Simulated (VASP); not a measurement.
How long does r²SCAN take for Ge?

The system is a periodic cell of composition Ge. A run at the r²SCAN level (1 atom, 1×1×1 k mesh) finished in 58 min in VASP, with 1 MPI rank on an AMD EPYC 7R13 (Zen 3).

Cell: 1 atom, edges of 15.000, 15.500 and 16.000 Å, angles of 90°. Single points with populations, run with VASP 6.6.1. Settings: plane waves to 520 eV with PAW (Ge_d); a 1×1×1 k mesh; spin-polarised; symmetry off.

Method  Gap (eV)  Net moment (μB)  Wall time  Hardware                                               Notes
PBE     0.14      2.00             5.8 min    1 MPI rank, AMD EPYC 9R45 (Zen 5)
PBEsol  0.09      2.00             23 min     1 MPI rank, Intel Xeon Platinum 8259CL (Cascade Lake)  also fields on a grid
r²SCAN  0.62      2.00             58 min     1 MPI rank, AMD EPYC 7R13 (Zen 3)

No ratio to PBE is drawn for r²SCAN, since the runs differ in hardware. The gap is 0.48 eV wider with r²SCAN than with PBE. The time of r²SCAN includes a first step with PBE, which took 16 min.

Each step of the r²SCAN run was launched with:
    mpirun -np 1 vasp_gam > vasp.out

Times are wall-clock times, each measured once on a shared host, where other jobs can slow it. Gaps lie between the cell's highest filled and lowest empty level on the k mesh. The results hold for the settings shown, and need not be converged.
